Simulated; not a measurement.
The cost of calculations on C2H3FO2

C2H3FO2 (SMILES FC1OCO1) has 8 atoms, and is taken here as neutral and with spin multiplicity 1. A run at the CCSD(T)/def2-TZVPP level (197 basis functions) needed 47 s, on 2 threads of an Arm Neoverse V1. Every run below took under a minute.

Neighbour distances: C–F 1.35 Å, C–O 1.39 to 1.42 Å, C–H 1.09 Å. Single points, run with an electronic-structure code. Hardware for each run: 2 threads of an Arm Neoverse V1.

Method      Basis                       Energy (hartree)  Correlation energy (hartree)  HOMO–LUMO gap (eV)  Dipole (D)  Wall time  Notes
LDA         def2-TZVPP (197 functions)  −326.00238        –                             6.73                –           1.4 s
BLYP-D4     def2-TZVPP (197 functions)  −328.35466        –                             6.93                –           2.4 s
B97M-V      def2-TZVPP (197 functions)  −328.32535        –                             7.80                –           11 s
r²SCAN-D4   def2-TZVPP (197 functions)  −328.24998        –                             7.71                1.81        6.0 s      also forces
HSE06-D4    def2-TZVPP (197 functions)  −328.05398        –                             8.86                –           3.6 s
PBE0-D4     def2-TZVPP (197 functions)  −328.06883        –                             9.66                –           3.3 s
r²SCANh-D4  def2-TZVPP (197 functions)  −328.23122        –                             8.71                –           6.0 s
PBE-QIDH    def2-TZVPP (197 functions)  −328.01887        –                             –                   –           7.0 s      5 frozen orbitals
MP2         def2-QZVPP (375 functions)  −327.87979        −1.11633                      –                   –           24 s       5 frozen orbitals
RPA@PBE     def2-TZVPP (197 functions)  −328.27557        −1.58878                      –                   –           7.0 s      5 frozen orbitals
CCSD(T)     def2-TZVPP (197 functions)  −327.83702        −1.08808                      –                   –           47 s       5 frozen orbitals

With matching settings and hardware, PBE-QIDH/def2-TZVPP took about 4.8 times as long as LDA/def2-TZVPP, RPA@PBE/def2-TZVPP about 4.8 times and CCSD(T)/def2-TZVPP about 32 times. No ratio to LDA/def2-TZVPP is drawn for r²SCAN-D4/def2-TZVPP or MP2/def2-QZVPP, since the runs differ in settings.

The CCSD(T)/def2-TZVPP run was launched with:
    dft run in.yaml --threads 2 --pin off --events-out ev --progress --plain --max-ram 4352MiB

Times are wall-clock times, each measured once on a shared host, where other jobs can slow it. The times of the program are those of a development build of December 2026. Unless noted, its times include a search for a lower state from other starts. The results hold for the settings shown, and need not be converged.
